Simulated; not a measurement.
# The cost of calculations on GaN2H3

GaN2H3 (SMILES N[NH][Ga]) has 6 atoms, and is taken here as neutral and with spin multiplicity 1. A run at the CCSD(T)/def2-TZVPP level (152 basis functions) took 13 s, on 2 threads of an Intel Xeon 6975P-C (Granite Rapids). Every run below took under a minute.

Neighbour distances: Ga–N 1.90 Å, N–N 1.43 Å, N–H 1.02 Å. Single points, run with an electronic-structure code. Each one ran with 2 threads of an Intel Xeon 6975P-C (Granite Rapids).
- PBE0 (def2-TZVPD, 155 functions; also forces): 2.2 s; energy −2035.80027 hartree, HOMO–LUMO gap 5.63 eV, dipole 1.93 D
- CCSD(T) (def2-TZVPP, 152 functions; 11 frozen orbitals): 13 s; energy −2034.57712 hartree, correlation energy −0.67002 hartree

No cost ratio is given, since the runs differ in settings.

Another geometry was used too. Neighbour distances: Ga–N 1.90 Å, N–N 1.46 Å, N–H 1.02 Å. Single point, computed with an electronic-structure code. Settings: def2-SVP (75 functions); no search from other starts. r²SCAN-D4 took 0.75 s on 2 threads of an Intel Xeon 6975P-C (Granite Rapids). Result: energy −2035.71955 hartree, HOMO–LUMO gap 2.67 eV.

The CCSD(T)/def2-TZVPP run was launched with `dft run input.yaml --threads 2 --pin off --max-ram 4350MiB --events-out events.jsonl --progress --plain --runs-dir runs`.

Times are wall-clock times, each measured once on a host shared with other jobs, which makes it rough. The program was a development build of December 2026, and later builds may differ in speed. Unless noted, its times include a search for a lower state from other starts. Results belong to these settings; their convergence is not shown here.
